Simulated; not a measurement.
# What PBEsol and HSE06 cost for Ta36BN60

The system is a supercell of composition Ta36BN60 with a charge of +1 per cell. A run at the HSE06 level (97 atoms, 1×1×1 k mesh) took 2.8 min, on 8 threads of an Intel Xeon Platinum 8375C (Ice Lake), building on an earlier run. Every run below took under five minutes.

Cell: 97 atoms, edges of 11.632, 10.924 and 10.235 Å, angles of 90°, 90° and 110.8°, 12.53 Å³ per atom. Single points with forces, computed with an electronic-structure code. Settings: no spin polarisation. Each run used 8 threads of an Intel Xeon Platinum 8375C (Ice Lake).
- PBEsol (plane waves to 420 eV with PAW (an earlier set); 2×2×2 shifted mesh; started from an earlier run; also populations and analysis of states): 73 s; gap 0.06 eV, largest force 0.388 eV/Å
- r²SCAN (plane waves to 500 eV with PAW (an earlier set); 1×1×1 mesh): 14 s; gap 0.33 eV, largest force 0.287 eV/Å
- HSE06 (plane waves to 420 eV with PAW (an earlier set); 1×1×1 mesh; started from an earlier run; also populations and analysis of states): 2.8 min; gap 0.55 eV, largest force 0.393 eV/Å

No ratio to PBEsol is drawn for r²SCAN or HSE06, since the runs differ in settings. At one k point in this cell, the results of HSE06 may be off.

The HSE06 run was launched with `dft run input.yaml --threads 8 --pin off --max-ram 19783MiB --backend cpu --events-out ev --progress --plain --runs-dir out`.

Times are wall-clock times, each measured once on a shared host, where other jobs can slow it. The program was a development build of December 2026, and later builds may differ in speed. Gaps lie between the cell's highest filled and lowest empty level on the k mesh. The results hold for the settings shown, and need not be converged.
